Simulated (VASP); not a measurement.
# Timings for VCoGa3: PBE and r²SCAN

The system is a crystal of composition VCoGa3. A run at the r²SCAN level (10 atoms, 5×5×5 k mesh) finished in 44 min in VASP, with 1 MPI rank on an Intel Xeon.

Cell: 10 atoms, space group Cmcm, edges of 3.712, 10.874 and 3.639 Å, angles of 90°, 90° and 80.2°, 14.47 Å³ per atom. Single points with forces and stress, computed with VASP 6.6.1. Settings: a 5×5×5 k mesh; no spin polarisation.

| Method | Basis | Gap (eV) | Pressure (GPa) | Largest force (eV/Å) | Wall time | Hardware |
| --- | --- | --- | --- | --- | --- | --- |
| PBE | PAW (Co, Ga_d, V_sv), 520 eV | none | 34.8 | 8.770 | 4.7 min | 1 MPI rank, Intel Xeon 6975P-C (Granite Rapids) |
| r²SCAN | PAW (Co, Ga_d, V_sv), 660 eV | none | 30.6 | 8.582 | 44 min | 1 MPI rank, Intel Xeon |

No cost ratio is given, since the runs differ in hardware and settings. The forces show that the atoms are well away from equilibrium. The time of r²SCAN includes a first step with PBE, which took 7.8 min.

Each step of the r²SCAN run was launched with `mpirun -np 1 vasp_std > vasp.out`.

Times are wall-clock times, each measured once on a shared host, where other jobs can slow it. The results hold for the settings shown, and need not be converged.
